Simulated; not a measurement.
# C2H3BeP: results and run times by method

C2H3BeP has 7 atoms, and is taken here as neutral and with spin multiplicity 1. A run at the r²SCAN-D4/def2-SVP level (70 basis functions) finished in 3.9 s, on 2 threads of an Intel Xeon at 2.5 GHz (Skylake/Cascade Lake). Every run below took under ten seconds.

Neighbour distances include: C–P 1.79 Å, Be–P 1.89 Å, C–C 1.22 Å, Be–C 1.89 Å. No bond of normal length joins C2HBeP, H and H, which come within 0.79 Å. Single points, run with an electronic-structure code. Hardware for each run: 2 threads of an Intel Xeon at 2.5 GHz (Skylake/Cascade Lake).
- r²SCAN-D4 (def2-SVP, 70 functions; no search from other starts): 3.9 s; energy −433.65673 hartree
- HF (STO-3G, 27 functions): 1.5 s; energy −427.65947 hartree

No cost ratio is given, since the runs differ in settings.

The r²SCAN-D4/def2-SVP run was launched with `dft run input.yaml --threads 2 --pin off --max-ram 4350MiB --events-out events.jsonl --progress --plain --runs-dir runs`.

Times are wall-clock times, each measured once on a host shared with other jobs, which makes it rough. The times of the program are those of a development build of December 2026. Unless noted, its times include a search for a lower state from other starts. The results hold for the settings shown, and need not be converged.
